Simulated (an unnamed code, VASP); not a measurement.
# How long does r²SCANh take for Mo17S36?

The system is a supercell of composition Mo17S36. A run at the r²SCANh level (53 atoms, 1×1×1 k mesh) took 11 min in VASP, on one NVIDIA H100 GPU and 4 MPI ranks on an AMD EPYC 7R13 (Zen 3).

Cell: 53 atoms, edges of 9.367, 9.367 and 12.080 Å, angles of 90°, 90° and 120°, 17.32 Å³ per atom. Single points with forces and stress, computed with VASP 6.6.1. Settings: a 1×1×1 k mesh; no spin polarisation.

| Method | Basis | Gap (eV) | Pressure (GPa) | Largest force (eV/Å) | Wall time | Hardware | Notes |
| --- | --- | --- | --- | --- | --- | --- | --- |
| PBE | PAW (Mo_sv, S), 400 eV | – | 6.6 | 0.019 | 4.5 min | 1 MPI rank, AMD EPYC (Zen 5) | also fields on a grid |
| r²SCANh | PAW (Mo_sv, S), 440 eV | 0.93 | 4.1 | 0.391 | 11 min | 1 × NVIDIA H100 + 4 MPI ranks, AMD EPYC 7R13 (Zen 3) | PRECFOCK = Fast |

No cost ratio is given, since the runs differ in hardware and settings. The time of r²SCANh includes a first step with PBE, which took 2.3 min.

Another structure of this composition: 53 atoms, edges of 9.367, 9.367 and 12.083 Å, angles of 90°, 90° and 120°, 17.32 Å³ per atom. Single points with forces, computed with the unnamed code. Settings: a 1×1×1 shifted k mesh; no spin polarisation. Each one ran with one NVIDIA H100 GPU and 2 threads of an AMD EPYC 7R13 (Zen 3).

| Method | Basis | Gap (eV) | Largest force (eV/Å) |
| --- | --- | --- | --- |
| LDA | PAW (an earlier set), 420 eV | 0.24 | 0.395 |
| r²SCAN | PAW (an earlier set), 500 eV | 0.32 | 0.242 |

Each step of the r²SCANh run was launched with `mpirun -np 4 vasp_gam > vasp.out`.

Each time is the wall time of a single run on a shared host, where other jobs can slow it. Other jobs may have used the GPU too. The unnamed code was a development build of December 2026. Gaps lie between the cell's highest filled and lowest empty level on the k mesh. The 1×1×1 mesh is coarse, and a denser one would cost more. The results hold for the settings shown, and need not be converged.
